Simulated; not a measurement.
# CH2AlCuGe at 4 levels of theory: results, times and hardware

CH2AlCuGe has 6 atoms, and is taken here as neutral and with spin multiplicity 1. A run at the CCSD(T)/def2-SVP level (105 basis functions) finished in 18 s, on 2 threads of an Arm Neoverse V2. Every run below took under a minute.

Neighbour distances include: Cu–Ge 2.41 Å, Cu–Al 2.49 Å, Ge–C 1.97 Å, Al–C 2.05 Å. Single points, computed with an electronic-structure code. Hardware for each run: 2 threads of an Arm Neoverse V2.

| Method | Basis | Energy (hartree) | Correlation energy (hartree) | HOMO–LUMO gap (eV) | Dipole (D) | Wall time | Notes |
| --- | --- | --- | --- | --- | --- | --- | --- |
| PBE0 | def2-TZVPD (200 functions) | −3998.59469 | – | 2.61 | 0.63 | 8.7 s | also forces |
| MP2 | def2-TZVPP (213 functions) | −3996.56545 | −1.35496 | – | – | 8.4 s | 20 frozen orbitals |
| CCSD(T) | def2-SVP (105 functions) | −3995.41505 | −0.82563 | – | – | 18 s | 20 frozen orbitals |

No ratio to PBE0/def2-TZVPD is drawn for MP2/def2-TZVPP or CCSD(T)/def2-SVP, since the runs differ in settings.

Another geometry was used too. Neighbour distances include: Cu–Ge 2.38 Å, Cu–Al 2.37 Å, Ge–C 2.03 Å, Al–C 2.01 Å. Single point, run with an electronic-structure code. Settings: def2-SVP (105 functions); no search from other starts. r²SCAN-D4 took 2.5 s on 2 threads of an Arm Neoverse V2. Result: energy −3998.55956 hartree.

The CCSD(T)/def2-SVP run was launched with `dft run input.yaml --threads 2 --pin off --max-ram 4350MiB --events-out events.jsonl --progress --plain --runs-dir runs`.

Each time is the wall time of a single run on a host shared with other jobs, which makes it rough. The times of the program are those of a development build of December 2026. Unless noted, its times include a search for a lower state from other starts. Results belong to these settings; their convergence is not shown here.
